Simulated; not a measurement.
# What BLYP and CCSD(T) cost for CH7GaOSi

CH7GaOSi (SMILES C[O][GaH][SiH3]) has 11 atoms, and is taken here as neutral and with spin multiplicity 1. A run at the CCSD(T)/def2-TZVPP level (250 basis functions) took 2.7 min, on 4 threads of an Arm Neoverse V1. Every run below took under five minutes.

Neighbour distances include: Ga–Si 2.40 Å, Ga–O 1.79 Å, C–O 1.40 Å, Ga–H 1.57 Å. Single points, computed with an electronic-structure code. Hardware for each run: 4 threads of an Arm Neoverse V1.

| Method | Basis | Energy (hartree) | Correlation energy (hartree) | HOMO–LUMO gap (eV) | Dipole (D) | Wall time | Notes |
| --- | --- | --- | --- | --- | --- | --- | --- |
| BLYP-D4 | def2-TZVPP (250 functions) | −2331.98898 | – | 4.13 | – | 2.1 s |  |
| revPBE-D4 | def2-TZVPP (250 functions) | −2331.73020 | – | 4.18 | – | 2.1 s |  |
| B97M-V | def2-TZVPP (250 functions) | −2331.48346 | – | 4.51 | – | 11 s |  |
| r²SCAN-D4 | def2-TZVPP (250 functions) | −2331.84722 | – | 4.58 | 0.82 | 4.9 s | also forces |
| HSE06-D4 | def2-TZVPP (250 functions) | −2331.42921 | – | 5.52 | – | 3.5 s |  |
| LC-ωPBE | def2-TZVPP (250 functions) | −2331.53998 | – | 10.95 | – | 2.7 s |  |
| PBE0-D4 | def2-TZVPP (250 functions) | −2331.44321 | – | 6.28 | – | 3.3 s |  |
| B2PLYP | def2-TZVPP (250 functions) | −2331.37012 | – | – | – | 5.5 s | 16 frozen orbitals |
| MP2 | def2-QZVPP (483 functions) | −2330.16654 | −1.06034 | – | – | 23 s | 16 frozen orbitals |
| RPA@PBE | def2-TZVPP (250 functions) | −2330.27469 | −1.29814 | – | – | 6.5 s | 16 frozen orbitals |
| CCSD(T) | def2-TZVPP (250 functions) | −2329.89375 | −0.84275 | – | – | 2.7 min | 16 frozen orbitals |

With matching settings and hardware, B2PLYP/def2-TZVPP took about 2.6 times as long as BLYP-D4/def2-TZVPP, RPA@PBE/def2-TZVPP about 3.1 times and CCSD(T)/def2-TZVPP about 78 times. No ratio to BLYP-D4/def2-TZVPP is drawn for r²SCAN-D4/def2-TZVPP or MP2/def2-QZVPP, since the runs differ in settings.

The CCSD(T)/def2-TZVPP run was launched with `dft run in.yaml --threads 4 --pin off --events-out ev --progress --plain --max-ram 10444MiB`.

Times are wall-clock times, each measured once on a shared host, where other jobs can slow it. The program was a development build of December 2026, and later builds may differ in speed. Unless noted, its times include a search for a lower state from other starts. Results belong to these settings; their convergence is not shown here.
